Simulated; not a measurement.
# YAlAs2 at 2 levels of theory: results, times and hardware

The system is a crystal of composition YAlAs2. A run at the r²SCAN level (4 atoms, 8×8×8 k mesh) needed 14 s, on 2 threads of an Arm Neoverse V1.

Cell: 4 atoms, space group R-3m, edges of 6.763 Å, angles of 33.8°, 21.33 Å³ per atom. Single points with forces, stress and bands on a path, run with an electronic-structure code. Settings: an 8×8×8 k mesh; no spin polarisation. Each one ran with 2 threads of an Arm Neoverse V1.

| Method | Basis | Gap (eV) | Pressure (GPa) | Largest force (eV/Å) | Wall time |
| --- | --- | --- | --- | --- | --- |
| PBE | PAW, 420 eV | none | 1.0 | 0.011 | 6.2 s |
| r²SCAN | PAW, 500 eV | none | 0.0 | 0.000 | 14 s |

No ratio is drawn from the two times, since the runs differ in settings.

Starting cell: 4 atoms, space group R-3m, edges of 6.788 Å, angles of 33.8°, 21.60 Å³ per atom. Relaxation of cell and atoms, run with an electronic-structure code. Further output: fields on a grid. Settings: plane waves to 500 eV with PAW; an 8×8×8 k mesh; no spin polarisation. r²SCAN took 74 s on 2 threads of an Arm Neoverse V1. Result: relaxed volume 21.33 Å³/atom, no gap.

The r²SCAN (single point) run was launched with `dft run input.yaml --threads 2 --pin off --max-ram 2211MiB --backend cpu --events-out ev --progress --plain --runs-dir out`.

Each time is the wall time of a single run on a shared host, where other jobs can slow it. The times of the program are those of a development build of December 2026. The results hold for the settings shown, and need not be converged.
